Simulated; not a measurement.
# C4H6BNS at 2 levels of theory: results, times and hardware

C4H6BNS (SMILES NC1=CBC(S)=C1) has 13 atoms, and is taken here as neutral and with spin multiplicity 1. A run at the r²SCAN-D4/def2-SVP level (132 basis functions) finished in 1.5 s, on 2 threads of an Intel Xeon 6975P-C (Granite Rapids).

Neighbour distances include: C–S 1.75 Å, C–N 1.35 Å, C–C 1.34 to 1.48 Å, B–C 1.50 to 1.62 Å. Single points, run with an electronic-structure code. Each one ran with 2 threads of an Intel Xeon 6975P-C (Granite Rapids).

| Method | Basis | Energy (hartree) | HOMO–LUMO gap (eV) | Wall time | Notes |
| --- | --- | --- | --- | --- | --- |
| r²SCAN-D4 | def2-SVP (132 functions) | −633.33237 | 1.83 | 1.5 s | no search from other starts |
| HF | STO-3G (45 functions) | −624.33135 | – | 0.20 s |  |

No cost ratio is given, since the runs differ in settings.

The r²SCAN-D4/def2-SVP run was launched with `dft run input.yaml --threads 2 --pin off --max-ram 5220MiB --events-out events.jsonl --progress --plain --runs-dir runs`.

Each time is the wall time of a single run on a host shared with other jobs, which makes it rough. The times of the program are those of a development build of December 2026. Unless noted, its times include a search for a lower state from other starts. The results hold for the settings shown, and need not be converged.
